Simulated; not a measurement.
How long does CCSD(T) take for CH5AlO2Si?

CH5AlO2Si (SMILES C[SiH]1[O][Al]1[OH]) has 10 atoms, and is taken here as neutral and with spin multiplicity 1. A run at the CCSD(T)/def2-TZVPP level (247 basis functions) needed 1.9 min, on 4 threads of an Arm Neoverse V1. Every run below took under five minutes.

Neighbour distances include: Al–Si 2.28 Å, Si–O 1.68 Å, Al–O 1.68 to 1.74 Å, Si–C 1.86 Å. Single points, computed with an electronic-structure code. Each run used 4 threads of an Arm Neoverse V1.

Method     Basis                       Energy (hartree)  Correlation energy (hartree)  HOMO–LUMO gap (eV)  Dipole (D)  Wall time  Notes
PBE-D4     def2-TZVPP (247 functions)  −723.20299        –                             2.93                2.25        2.5 s      also forces
r²SCAN-D4  def2-TZVPP (247 functions)  −723.55107        –                             3.39                2.31        4.3 s      also forces
B3LYP-D4   def2-TZVPP (247 functions)  −723.75464        –                             4.36                2.52        4.4 s      also forces
PBE0-D4    def2-TZVPP (247 functions)  −723.25522        –                             4.76                –           2.7 s
ωB97X-V    def2-TZVPP (247 functions)  −723.54470        –                             8.89                –           8.0 s
B2PLYP     def2-TZVPP (247 functions)  −723.32962        –                             –                   –           5.5 s      13 frozen orbitals
MP2        def2-QZVPP (461 functions)  −722.49868        −0.90915                      –                   –           19 s       13 frozen orbitals
CCSD(T)    def2-TZVPP (247 functions)  −722.47171        −0.90791                      –                   –           1.9 min    13 frozen orbitals

On like hardware and at like settings, r²SCAN-D4/def2-TZVPP took about 1.7 times as long as PBE-D4/def2-TZVPP, and B3LYP-D4/def2-TZVPP about 1.8 times. No ratio to PBE-D4/def2-TZVPP is drawn for the other higher levels, since the runs differ in settings.

The CCSD(T)/def2-TZVPP run was launched with:
    dft run in.yaml --threads 4 --pin off --events-out ev --progress --plain --max-ram 10444MiB

Each time is the wall time of a single run on a shared host, where other jobs can slow it. The times of the program are those of a development build of December 2026. Unless noted, its times include a search for a lower state from other starts. Results belong to these settings; their convergence is not shown here.
